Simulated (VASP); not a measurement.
# TiIrO3: results and run times by method

The system is a crystal of composition TiIrO3. A run at the HSE06 level (10 atoms, 3×3×3 k mesh) needed 28 min in VASP, with 4 MPI ranks on an Intel Xeon Platinum 8375C (Ice Lake).

Cell: 10 atoms, space group R-3, edges of 5.132, 5.132 and 5.545 Å, angles of 117.6°, 117.6° and 60°, 10.69 Å³ per atom. Single points with forces and stress, computed with VASP 6.6.1. Settings: no spin polarisation.

| Method | Basis | k mesh | Gap (eV) | Pressure (GPa) | Largest force (eV/Å) | Wall time | Hardware | Notes |
| --- | --- | --- | --- | --- | --- | --- | --- | --- |
| PBE | PAW (Ir, O, Ti_sv), 600 eV | 6×6×6 | none | 9.6 | 3.075 | 5.4 min | 1 MPI rank, AMD EPYC (Zen 5) |  |
| HSE06 | PAW (Ir, O, Ti_sv), 520 eV | 3×3×3 | none | 2.0 | 3.516 | 28 min | 4 MPI ranks, Intel Xeon Platinum 8375C (Ice Lake) | PRECFOCK = Fast; also fields on a grid |

No ratio is drawn from the two times, since the runs differ in hardware and settings. The forces show that the atoms are well away from equilibrium. The time of HSE06 includes a first step with PBE, which took 30 s.

Each step of the HSE06 run was launched with `mpirun -np 4 vasp_std > vasp.out`.

Times are wall-clock times, each measured once on a host shared with other jobs, which makes it rough. The 3×3×3 mesh is coarse, and a denser one would cost more. Results belong to these settings; their convergence is not shown here.
